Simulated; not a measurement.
# Cd2Te2 at 8 levels of theory: results, times and hardware

Cd2Te2 has 4 atoms, and is taken here as neutral and with spin multiplicity 3, which need not be its ground state. A run at the CCSD(T)/def2-SVP level (114 basis functions) took 75 s, on 4 threads of an Intel Xeon 6975P-C (Granite Rapids), building on an earlier run. Every run below took under five minutes.

Neighbour distances: Cd–Te 2.65 to 3.09 Å, Cd–Cd 3.09 Å. Single points, computed with an electronic-structure code. Settings: unrestricted; no search from other starts. Each run used 4 threads of an Intel Xeon 6975P-C (Granite Rapids).

| Method | Basis | Energy (hartree) | Correlation energy (hartree) | Wall time | Notes |
| --- | --- | --- | --- | --- | --- |
| PBE-D4 | def2-TZVP (180 functions) | −871.66886 | – | 2.7 s | core potential; started from an earlier run |
| r²SCAN-D4 | def2-TZVP (180 functions) | −871.98985 | – | 5.5 s | core potential; started from an earlier run |
| HF | STO-3G (108 functions) | −23917.58128 | – | 5.5 s |  |
| HSE06-D4 | def2-TZVP (180 functions) | −871.67022 | – | 5.0 s | core potential; started from an earlier run |
| PBE0-D4 | def2-TZVP (180 functions) | −871.67375 | – | 7.5 s | core potential; started from an earlier run |
| ωB97X-V | def2-TZVP (180 functions) | −871.54350 | – | 23 s | core potential; started from an earlier run |
| MP2 | def2-TZVP (180 functions) | −869.71000 | −1.88573 | 5.0 s | 8 frozen orbitals; core potential; started from an earlier run |
| CCSD(T) | def2-SVP (114 functions) | −868.69011 | −0.96044 | 75 s | 8 frozen orbitals; core potential; started from an earlier run |

No ratio to PBE-D4/def2-TZVP is drawn for the higher levels, because of different settings or a start from an earlier run.

The CCSD(T)/def2-SVP run was launched with `dft run in.yaml --threads 4 --pin off --events-out ev --progress --plain --max-ram 4787MiB`.

Times are wall-clock times, each measured once on a shared host, where other jobs can slow it. The times of the program are those of a development build of December 2026. Results belong to these settings; their convergence is not shown here.
